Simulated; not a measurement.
# The cost of calculations on Li8HF7

The system is a periodic cell of composition Li8HF7. A run at the HSE06 level (64 atoms, 1×1×1 shifted k mesh) took 11 s, on one NVIDIA GB300 GPU and 8 threads of an Arm Neoverse V2. Every run below took under a minute.

Cell: 64 atoms, space group C2, edges of 8.018 Å, angles of 90°, 8.05 Å³ per atom. Single point with forces, populations and analysis of states, computed with an electronic-structure code. Settings: plane waves to 420 eV with PAW; a 1×1×1 shifted k mesh; no spin polarisation; symmetry off. HSE06 took 11 s on one NVIDIA GB300 GPU and 8 threads of an Arm Neoverse V2. Result: gap 8.51 eV, largest force 0.016 eV/Å.

Starting cell: 64 atoms, space group P1, edges of 8.009 Å, angles of 90°, 8.03 Å³ per atom. Relaxation of the atoms and part of the cell, computed with an electronic-structure code. Further output: populations. Settings: plane waves to 420 eV with PAW; a 1×1×1 shifted k mesh; no spin polarisation; symmetry off. PBEsol took 3.7 s on one NVIDIA GB300 GPU and 8 threads of an Arm Neoverse V2. Result: relaxed volume 8.05 Å³/atom, gap 6.78 eV.

The HSE06 run was launched with `dft run in.yaml --threads 8 --pin off --max-ram 118750MiB --runs-dir r --events-out ev --progress --plain --backend cuda --devices 0,`.

Times are wall-clock times, each measured once on a host shared with other jobs, which makes it rough. Other jobs may have used the GPU too. The program was a development build of December 2026, and later builds may differ in speed. Gaps are read on the k mesh, which can miss the band edges. The 1×1×1 mesh is coarse, and a denser one would cost more. Results belong to these settings; their convergence is not shown here.
